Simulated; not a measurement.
# Au2S2: results and run times by method

Au2S2 has 4 atoms, and is taken here with a charge of −1 and with spin multiplicity 4, which need not be its ground state. A run at the CCSD(T)/def2-SVPD level (124 basis functions) needed 2.3 min, on 4 threads of an Arm Neoverse V1, building on an earlier run. Every run below took under five minutes.

Neighbour distances: Au–Au 2.91 Å, Au–S 2.24 to 2.50 Å. Single points, computed with an electronic-structure code. Settings: unrestricted; no search from other starts; core potential; started from an earlier run. Each one ran with 4 threads of an Arm Neoverse V1.

| Method | Basis | Energy (hartree) | Correlation energy (hartree) | Wall time | Notes |
| --- | --- | --- | --- | --- | --- |
| LDA | def2-TZVPD (178 functions) | −1064.91292 | – | 2.1 s |  |
| PBE-D4 | def2-TZVPD (178 functions) | −1067.76994 | – | 4.4 s |  |
| r²SCAN-D4 | def2-TZVPD (178 functions) | −1068.08156 | – | 13 s |  |
| HF | def2-TZVPD (178 functions) | −1064.76533 | – | 9.5 s |  |
| HSE06-D4 | def2-TZVPD (178 functions) | −1067.69958 | – | 15 s |  |
| PBE0-D4 | def2-TZVPD (178 functions) | −1067.71390 | – | 15 s |  |
| ωB97X-V | def2-TZVPD (178 functions) | −1067.78045 | – | 45 s |  |
| MP2 | def2-TZVPD (178 functions) | −1065.96717 | −1.20184 | 5.5 s | 10 frozen orbitals |
| RPA@PBE | def2-TZVPD (178 functions) | −1066.36920 | −1.74142 | 8.5 s | 10 frozen orbitals |
| CCSD(T) | def2-SVPD (124 functions) | −1065.49578 | −1.01145 | 2.3 min | 10 frozen orbitals |

No ratio to PBE-D4/def2-TZVPD is drawn for the higher levels, because of different settings or a start from an earlier run.

The CCSD(T)/def2-SVPD run was launched with `dft run in.yaml --threads 4 --pin off --events-out ev --progress --plain --max-ram 3916MiB`.

Times are wall-clock times, each measured once on a host shared with other jobs, which makes it rough. The program was a development build of December 2026, and later builds may differ in speed. The results hold for the settings shown, and need not be converged.
